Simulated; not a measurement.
# CH4GeSn at 2 levels of theory: results, times and hardware

CH4GeSn has 7 atoms, and is taken here as neutral and with spin multiplicity 1. A run at the r²SCAN-D4/def2-SVP level (92 basis functions) finished in 2.0 s, on 2 threads of an Intel Xeon at 2.7 GHz. Every run below took under ten seconds.

Neighbour distances: Ge–C 1.81 Å, Sn–H 1.80 to 1.82 Å, C–H 1.08 to 1.09 Å. No bond of normal length joins CH2Ge and SnH2, which come within 2.69 Å. Single points, run with an electronic-structure code. Each run used 2 threads of an Intel Xeon at 2.7 GHz.

| Method | Basis | Energy (hartree) | Wall time | Notes |
| --- | --- | --- | --- | --- |
| r²SCAN-D4 | def2-SVP (92 functions) | −2331.44502 | 2.0 s | no search from other starts; core potential |
| HF | STO-3G (54 functions) | −8054.57187 | 0.78 s |  |

No ratio is drawn from the two times, since the runs differ in settings.

The r²SCAN-D4/def2-SVP run was launched with `dft run input.yaml --threads 2 --pin off --max-ram 4350MiB --events-out events.jsonl --progress --plain --runs-dir runs`.

Each time is the wall time of a single run on a shared host, where other jobs can slow it. The program was a development build of December 2026, and later builds may differ in speed. Unless noted, its times include a search for a lower state from other starts. Results belong to these settings; their convergence is not shown here.
